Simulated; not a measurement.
# The cost of calculations on PO

PO has 2 atoms, and is taken here with a charge of −1 and with spin multiplicity 1. A run at the CCSD(T)/def2-QZVPPD level (136 basis functions) needed 7.4 s, on 2 threads of an Intel Xeon Platinum 8488C (Sapphire Rapids).

Neighbour distances: P–O 1.54 Å. Single points, computed with an electronic-structure code. Hardware for each run: 2 threads of an Intel Xeon Platinum 8488C (Sapphire Rapids).

| Method | Basis | Energy (hartree) | Correlation energy (hartree) | Wall time | Notes |
| --- | --- | --- | --- | --- | --- |
| LDA | def2-TZVPPD | −414.80335 | – | 0.33 s |  |
| PBE-D4 | def2-TZVPPD | −416.36101 | – | 0.47 s |  |
| r²SCAN-D4 | def2-TZVPPD | −416.52232 | – | 0.91 s |  |
| B3LYP-D4 | def2-TZVPPD | −416.61348 | – | 0.68 s |  |
| PBE0-D4 | def2-SVPD (47 functions) | −416.15973 | – | 0.21 s |  |
| ωB97M-V | def2-TZVPPD | −416.55573 | – | 1.1 s |  |
| B2PLYP | def2-TZVPPD | −416.42492 | – | 0.57 s | 6 frozen orbitals |
| CCSD(T) | def2-TZVPPD | −416.00793 | −0.41634 | 1.9 s | 6 frozen orbitals |
| CCSD(T) | def2-QZVPPD (136 functions) | −416.05147 | −0.44382 | 7.4 s | 6 frozen orbitals |

On like hardware and at like settings, CCSD(T)/def2-TZVPPD took about 1.8 times as long as ωB97M-V/def2-TZVPPD. No ratio to ωB97M-V/def2-TZVPPD is drawn for B2PLYP/def2-TZVPPD or CCSD(T)/def2-QZVPPD, because of different settings or a very short run.

The CCSD(T)/def2-QZVPPD run was launched with `dft run input.yaml --threads 2 --pin off --max-ram 5120MiB --backend cpu --events-out ev --progress --plain --runs-dir out`.

Each time is the wall time of a single run on a shared host, where other jobs can slow it. The program was a development build of December 2026, and later builds may differ in speed. Unless noted, its times include a search for a lower state from other starts. The results hold for the settings shown, and need not be converged.
